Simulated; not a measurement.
# The cost of calculations on C3H3LiSi

C3H3LiSi has 8 atoms, and is taken here as neutral and with spin multiplicity 1. A run at the CCSD(T)/def2-TZVP level (162 basis functions) needed 12 s, on 2 threads of an Arm Neoverse V2. Every run below took under a minute.

Neighbour distances include: Si–C 1.88 to 2.10 Å, Li–Si 2.45 Å, C–C 1.31 to 1.48 Å, Li–C 1.95 Å. Single points, run with an electronic-structure code. Hardware for each run: 2 threads of an Arm Neoverse V2.

| Method | Basis | Energy (hartree) | Wall time | Notes |
| --- | --- | --- | --- | --- |
| r²SCAN-D4 | def2-SVP (84 functions) | −412.76045 | 1.4 s | no search from other starts |
| HF | STO-3G (32 functions) | −406.79410 | 0.10 s |  |

No cost ratio is given, since the runs differ in settings.

Another geometry was used too. Neighbour distances include: Si–C 1.83 to 1.96 Å, Li–Si 2.66 Å, C–C 1.35 to 1.49 Å, Li–C 1.88 Å. Single point, computed with an electronic-structure code. Settings: def2-TZVP (162 functions). CCSD(T) (8 frozen orbitals) took 12 s on 2 threads of an Arm Neoverse V2. Result: energy −412.37111 hartree, correlation energy −0.67912 hartree.

The CCSD(T)/def2-TZVP run was launched with `dft run input.yaml --threads 2 --pin off --max-ram 4350MiB --events-out events.jsonl --progress --plain --runs-dir runs`.

Times are wall-clock times, each measured once on a shared host, where other jobs can slow it. The program was a development build of December 2026, and later builds may differ in speed. Unless noted, its times include a search for a lower state from other starts. The results hold for the settings shown, and need not be converged.
